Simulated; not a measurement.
# MoRe3 at 2 levels of theory: results, times and hardware

The system is a crystal of composition MoRe3. A relaxation of cell and atoms at the r²SCAN level (4 atoms, 6×6×4 k mesh) took 47 s, on 1 thread of an Arm Neoverse V2. Every run below took under a minute.

Starting cell: 4 atoms, space group P6/mmm, edges of 4.095, 4.095 and 4.322 Å, angles of 90°, 90° and 120°, 15.69 Å³ per atom. Relaxations of cell and atoms, computed with an electronic-structure code. Settings: a 6×6×4 k mesh; no spin polarisation. Each one ran with 1 thread of an Arm Neoverse V2.

| Method | Basis | Relaxed volume (Å³/atom) | Gap (eV) | Wall time |
| --- | --- | --- | --- | --- |
| PBE | PAW, 420 eV | 20.92 | none | 21 s |
| r²SCAN | PAW, 500 eV | 20.53 | none | 47 s |

No cost ratio is given, since the runs differ in settings.

The r²SCAN run was launched with `dft run input.yaml --threads 1 --pin off --max-ram 3072MiB --backend cpu --events-out ev --progress --plain --runs-dir out`.

Times are wall-clock times, each measured once on a shared host, where other jobs can slow it. The program was a development build of December 2026, and later builds may differ in speed. The results hold for the settings shown, and need not be converged.
